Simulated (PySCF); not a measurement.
# The cost of calculations on C3H8O2Si

C3H8O2Si (SMILES CC(=O)C[SiH2]O) has 14 atoms, and is taken here as neutral and with spin multiplicity 1. An NMR calculation at the B3LYP/pcSseg-1 level (149 basis functions) took 15 s in PySCF, on 1 thread of an Arm Neoverse V1.

Neighbour distances include: Si–O 1.66 Å, Si–C 1.90 Å, C–O 1.22 Å, C–C 1.50 Å. NMR calculations, computed with PySCF 2.14.0 (with in-house routines). Settings: pcSseg-1 (149 functions); density fitting. Each one ran with 1 thread of an Arm Neoverse V1.
- BLYP: 22 s; mean C shielding 80.5 ppm, mean H shielding 28.29 ppm, HOMO–LUMO gap 4.17 eV
- PBE: 22 s; mean C shielding 85.9 ppm, mean H shielding 28.07 ppm, HOMO–LUMO gap 4.14 eV
- B3LYP: 15 s; mean C shielding 83.7 ppm, mean H shielding 28.36 ppm, HOMO–LUMO gap 6.34 eV
- CAM-B3LYP: 20 s; mean C shielding 85.5 ppm, mean H shielding 28.32 ppm, HOMO–LUMO gap 9.49 eV
- PBE0: 15 s; mean C shielding 89.6 ppm, mean H shielding 28.21 ppm, HOMO–LUMO gap 6.84 eV

At the same numerical settings on the same kind of machine, PBE0 took about 0.67 times as long as PBE. A ratio under one can come from fewer iterations or a quieter host.

Each time is the wall time of a single run on a host shared with other jobs, which makes it rough. Results belong to these settings; their convergence is not shown here.
